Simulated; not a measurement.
# LiBSiH5O at 6 levels of theory: results, times and hardware

LiBSiH5O has 9 atoms, and is taken here with a charge of +1 and with spin multiplicity 1. A run at the CCSD(T)/def2-TZVPP level (193 basis functions) took 39 s, on 2 threads of an Arm Neoverse V2.

Neighbour distances include: Si–O 1.53 Å, Li–O 1.75 Å, Li–B 2.41 Å, Si–H 1.47 Å. Single points, run with an electronic-structure code. Settings: def2-TZVPP (193 functions). Each one ran with 2 threads of an Arm Neoverse V2.

| Method | Energy (hartree) | Correlation energy (hartree) | HOMO–LUMO gap (eV) | Wall time | Notes |
| --- | --- | --- | --- | --- | --- |
| PBE-D4 | −399.62994 | – | – | 1.7 s |  |
| r²SCAN-D4 | −399.84751 | – | – | 3.2 s |  |
| B3LYP-D4 | −399.99139 | – | – | 2.0 s |  |
| PBE0-D4 | −399.67282 | – | 6.85 | 2.1 s |  |
| ωB97M-V | −399.86393 | – | – | 7.0 s |  |
| CCSD(T) | −399.28068 | −0.54960 | – | 39 s | 7 frozen orbitals |

At the same numerical settings on the same kind of machine, r²SCAN-D4 took about 1.9 times as long as PBE-D4, ωB97M-V about 4.1 times and CCSD(T) about 23 times.

The CCSD(T) run was launched with `dft run in.yaml --threads 2 --pin off --events-out ev --progress --plain --max-ram 4352MiB`.

Each time is the wall time of a single run on a host shared with other jobs, which makes it rough. The times of the program are those of a development build of December 2026. Unless noted, its times include a search for a lower state from other starts. Results belong to these settings; their convergence is not shown here.
